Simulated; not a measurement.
# How long does CCSD(T) take for C3H11HfNO3?

C3H11HfNO3 (SMILES CC(C)[NH][Hf]([OH])([OH])[OH]) has 19 atoms, and is taken here as neutral and with spin multiplicity 1. A run at the CCSD(T)/def2-TZVPP level (427 basis functions) needed 69 s, on one NVIDIA H100 GPU and 4 threads of an AMD EPYC 7R13 (Zen 3). Every run below took under five minutes.

Neighbour distances include: Hf–O 1.94 Å, Hf–N 2.04 Å, C–N 1.45 Å, C–C 1.52 Å. Single points, run with an electronic-structure code. Settings: core potential. Each one ran with one NVIDIA H100 GPU and 4 threads of an AMD EPYC 7R13 (Zen 3).

| Method | Basis | Energy (hartree) | Correlation energy (hartree) | HOMO–LUMO gap (eV) | Dipole (D) | Wall time | Notes |
| --- | --- | --- | --- | --- | --- | --- | --- |
| BLYP-D4 | def2-TZVPP (427 functions) | −449.69557 | – | 4.34 | – | 4.6 s |  |
| revPBE-D4 | def2-TZVPP (427 functions) | −449.76605 | – | 4.48 | – | 8.0 s |  |
| B97M-V | def2-TZVPP (427 functions) | −449.74276 | – | 4.86 | – | 9.5 s |  |
| r²SCAN-D4 | def2-TZVPP (427 functions) | −449.62499 | – | 5.23 | 0.41 | 9.0 s | also forces |
| HSE06-D4 | def2-TZVPP (427 functions) | −449.33251 | – | 5.75 | – | 9.0 s |  |
| LC-ωPBE | def2-TZVPP (427 functions) | −449.59778 | – | 11.04 | – | 11 s |  |
| PBE0-D4 | def2-TZVPP (427 functions) | −449.35528 | – | 6.50 | – | 8.5 s |  |
| PBE-QIDH | def2-TZVPP (427 functions) | −449.21619 | – | – | – | 12 s | 7 frozen orbitals |
| MP2 | def2-QZVPP (810 functions) | −448.92451 | −1.95369 | – | – | 12 s | 7 frozen orbitals |
| RPA@PBE | def2-TZVPP (427 functions) | −449.64341 | −2.79761 | – | – | 9.0 s | 7 frozen orbitals |
| CCSD(T) | def2-TZVPP (427 functions) | −448.85407 | −1.90296 | – | – | 69 s | 7 frozen orbitals |

No ratio to BLYP-D4/def2-TZVPP is drawn for the higher levels, because of different settings or a GPU on a shared host.

The CCSD(T)/def2-TZVPP run was launched with `dft run in.yaml --threads 4 --pin off --events-out ev --progress --plain --max-ram 66560MiB --backend cuda --devices 0, --max-vram 37GiB`.

Each time is the wall time of a single run on a host shared with other jobs, which makes it rough. Other jobs may have used the GPU too. The program was a development build of December 2026, and later builds may differ in speed. Unless noted, its times include a search for a lower state from other starts. Results belong to these settings; their convergence is not shown here.
